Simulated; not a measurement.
# The cost of calculations on Al3H3O6

Al3H3O6 has 12 atoms, and is taken here as neutral and with spin multiplicity 1. A run at the CCSD(T)/def2-SVP level (153 basis functions) needed 14 s, on 4 threads of an AMD EPYC 9R45 (Zen 5), building on an earlier run. Every run below took under a minute.

Neighbour distances include: Al–Al 3.02 Å, Al–O 1.69 to 1.88 Å, O–O 1.59 Å, Al–H 1.57 Å. Single points, run with an electronic-structure code. Settings: no search from other starts; started from an earlier run. Each one ran with 4 threads of an AMD EPYC 9R45 (Zen 5).
- PBE-D4 (def2-TZVP, 315 functions; also forces): 2.1 s; energy −1180.19611 hartree, HOMO–LUMO gap 3.34 eV, dipole 2.17 D
- r²SCAN-D4 (def2-TZVP, 315 functions): 3.3 s; energy −1180.78689 hartree, HOMO–LUMO gap 4.01 eV
- B3LYP-D4 (def2-TZVP, 315 functions): 3.0 s; energy −1181.14892 hartree, HOMO–LUMO gap 5.86 eV
- PBE0-D4 (def2-TZVP, 315 functions): 3.9 s; energy −1180.24517 hartree, HOMO–LUMO gap 6.53 eV
- ωB97M-V (def2-TZVP, 315 functions): 7.5 s; energy −1180.91671 hartree, HOMO–LUMO gap 11.31 eV
- CCSD(T) (def2-SVP, 153 functions; 21 frozen orbitals): 14 s; energy −1177.80953 hartree, correlation energy −1.34545 hartree

No ratio to PBE-D4/def2-TZVP is drawn for the higher levels, since the runs differ in settings.

The CCSD(T)/def2-SVP run was launched with `dft run in.yaml --threads 4 --pin off --events-out ev --progress --plain --max-ram 4787MiB`.

Times are wall-clock times, each measured once on a shared host, where other jobs can slow it. The times of the program are those of a development build of December 2026. The results hold for the settings shown, and need not be converged.
